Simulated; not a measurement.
# TiF4: results and run times by method

TiF4 has 5 atoms, and is taken here as neutral and with spin multiplicity 3, which need not be its ground state. A run at the PBE0-D4/def2-TZVP level (169 basis functions) finished in 15 s, on 4 threads of an Arm Neoverse V1. Every run below took under a minute.

Neighbour distances: Ti–F 1.74 Å. Single points, run with an electronic-structure code. Settings: def2-TZVP (169 functions); unrestricted; no search from other starts. Hardware for each run: 4 threads of an Arm Neoverse V1.
- PBE-D4 (started from an earlier run): 3.0 s; energy −1248.50442 hartree
- r²SCAN-D4 (started from an earlier run): 16 s; energy −1248.89704 hartree
- PBE0-D4: 15 s; energy −1248.48288 hartree

No ratio to PBE-D4 is drawn for r²SCAN-D4 or PBE0-D4, because of different settings or a start from an earlier run.

The PBE0-D4 run was launched with `dft run in.yaml --threads 4 --pin off --events-out ev --progress --plain --max-ram 3916MiB`.

Times are wall-clock times, each measured once on a host shared with other jobs, which makes it rough. The program was a development build of December 2026, and later builds may differ in speed. Results belong to these settings; their convergence is not shown here.
